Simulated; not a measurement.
# How long does HSE06 take for CaH2O2?

The system is a crystal of composition CaH2O2. A run at the HSE06 level (5 atoms, 6×6×4 k mesh) finished in 44 s, on 4 threads of an Arm Neoverse V1. Every run below took under a minute.

Cell: 5 atoms, space group P-3m1, edges of 3.568, 3.568 and 4.763 Å, angles of 90°, 90° and 60°, 10.50 Å³ per atom. Single points with forces and stress, computed with an electronic-structure code. Settings: no spin polarisation.
- PBE (plane waves to 420 eV with PAW; 6×6×4 mesh): 1.4 s on 4 threads of an Arm Neoverse N1; gap 4.40 eV, pressure 3.4 GPa, largest force 0.350 eV/Å
- r²SCAN (plane waves to 500 eV with PAW; 12×12×6 mesh; also bands on a path and fields on a grid): 9.8 s on 4 threads of an Arm Neoverse V1; gap 5.00 eV, pressure 0.8 GPa, largest force 0.063 eV/Å
- HSE06 (plane waves to 420 eV with PAW; 6×6×4 mesh; also bands on a path): 44 s on 4 threads of an Arm Neoverse V1; gap 6.13 eV, pressure 1.1 GPa, largest force 0.255 eV/Å
- PBE0 (plane waves to 420 eV with PAW; 6×6×4 mesh; also bands on a path): 43 s on 4 threads of an Arm Neoverse V1; gap 6.87 eV, pressure 1.0 GPa, largest force 0.250 eV/Å

No ratio to PBE is drawn for r²SCAN, HSE06 or PBE0, since the runs differ in hardware and settings. The gap is 1.73 eV wider with HSE06 than with PBE.

Starting cell: 5 atoms, space group P-3m1, edges of 3.587, 3.587 and 4.775 Å, angles of 90.1°, 90.1° and 60°, 10.64 Å³ per atom. Relaxations of cell and atoms, run with an electronic-structure code. Settings: an 8×8×6 k mesh; no spin polarisation. Hardware for each run: 4 threads of an Arm Neoverse V1.
- PBE-D4 (plane waves to 420 eV with PAW): 11 s; relaxed volume 10.81 Å³/atom, gap 4.27 eV
- r²SCAN+rVV10 (plane waves to 500 eV with PAW): 27 s; relaxed volume 10.50 Å³/atom, gap 4.91 eV

No ratio is drawn from the two times, since the runs differ in settings.

The HSE06 run was launched with `dft run input.yaml --threads 4 --pin off --max-ram 5529MiB --backend cpu --events-out ev --progress --plain --runs-dir out`.

Times are wall-clock times, each measured once on a shared host, where other jobs can slow it. The times of the program are those of a development build of December 2026. Gaps are read on the k mesh, which can miss the band edges. Results belong to these settings; their convergence is not shown here.
